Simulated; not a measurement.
# What PBE and r²SCAN cost for InTe3

The system is a crystal of composition InTe3. A run at the r²SCAN level (4 atoms, 12×12×12 k mesh) took 65 s, on 1 thread of an Arm Neoverse V2. Every run below took under five minutes.

Cell: 4 atoms, space group I4/mmm, edges of 7.068 Å, angles of 142.9°, 142.9° and 53.5°, 31.89 Å³ per atom. Single points with forces and stress, run with an electronic-structure code. Settings: a 12×12×12 k mesh; no spin polarisation. Hardware for each run: 1 thread of an Arm Neoverse V2.

| Method | Basis | Gap (eV) | Pressure (GPa) | Largest force (eV/Å) | Wall time | Notes |
| --- | --- | --- | --- | --- | --- | --- |
| PBE | PAW, 420 eV | none | 0.0 | 0.003 | 2.3 min | also bands on a path, DOS, Bader charges, populations and fields on a grid |
| r²SCAN | PAW, 500 eV | none | −0.9 | 0.116 | 65 s |  |

No ratio is drawn from the two times, since the runs differ in settings.

The r²SCAN run was launched with `dft run input.yaml --threads 1 --pin off --max-ram 2560MiB --backend cpu --events-out ev --progress --plain --runs-dir out`.

Each time is the wall time of a single run on a host shared with other jobs, which makes it rough. The times of the program are those of a development build of December 2026. Results belong to these settings; their convergence is not shown here.
